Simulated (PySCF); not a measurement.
# The cost of calculations on C4H9BO

C4H9BO (SMILES C=CB(C)OC) has 15 atoms, and is taken here as neutral and with spin multiplicity 1. An NMR calculation at the B3LYP/pcSseg-1 level (147 basis functions) took 17 s in PySCF, on 1 thread of an Intel Xeon Platinum 8488C (Sapphire Rapids).

Neighbour distances include: C–O 1.41 Å, B–O 1.34 Å, C–C 1.33 Å, B–C 1.58 to 1.59 Å. NMR calculations, run with PySCF 2.14.0 (with in-house routines). Settings: pcSseg-1 (147 functions); density fitting. Each one ran with 1 thread of an Intel Xeon Platinum 8488C (Sapphire Rapids).

| Method | Mean C shielding (ppm) | Mean H shielding (ppm) | HOMO–LUMO gap (eV) | Wall time |
| --- | --- | --- | --- | --- |
| B3LYP | 95.0 | 28.17 | 6.53 | 17 s |
| PBE0 | 100.0 | 28.01 | 6.98 | 23 s |

Times are wall-clock times, each measured once on a host shared with other jobs, which makes it rough. Results belong to these settings; their convergence is not shown here.
